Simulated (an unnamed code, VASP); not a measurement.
# SrBeI4 at 2 levels of theory: results, times and hardware

The system is a crystal of composition SrBeI4. A relaxation of cell and atoms at the r²SCAN+rVV10 level (6 atoms, 4×4×4 k mesh) needed 69 min in VASP, with 1 MPI rank on an Intel Xeon.

Starting cell: 6 atoms, space group P4/mmm, edges of 5.256, 5.256 and 7.662 Å, angles of 90°, 35.28 Å³ per atom. Relaxation of cell and atoms, run with VASP 6.6.1. Settings: plane waves to 660 eV with PAW (Be, I, Sr_sv); a 4×4×4 k mesh; no spin polarisation. r²SCAN+rVV10 took 69 min with 1 MPI rank on an Intel Xeon. Result: relaxed volume 36.75 Å³/atom, no gap.

The time of r²SCAN+rVV10 includes a first relaxation with PBE, which took 8.0 min.

Starting cell: 6 atoms, space group P4/mmm, edges of 5.616, 5.616 and 8.082 Å, angles of 90°, 42.49 Å³ per atom. Relaxation of cell and atoms, computed with the unnamed code. Further output: fields on a grid. Settings: plane waves to 420 eV with PAW; a 4×4×4 k mesh; no spin polarisation; PBEsol. Result: relaxed volume 35.28 Å³/atom, no gap.

Each step of the r²SCAN+rVV10 run was launched with `mpirun -np 1 vasp_std > vasp.out`.

Each time is the wall time of a single run on a host shared with other jobs, which makes it rough. Results belong to these settings; their convergence is not shown here.
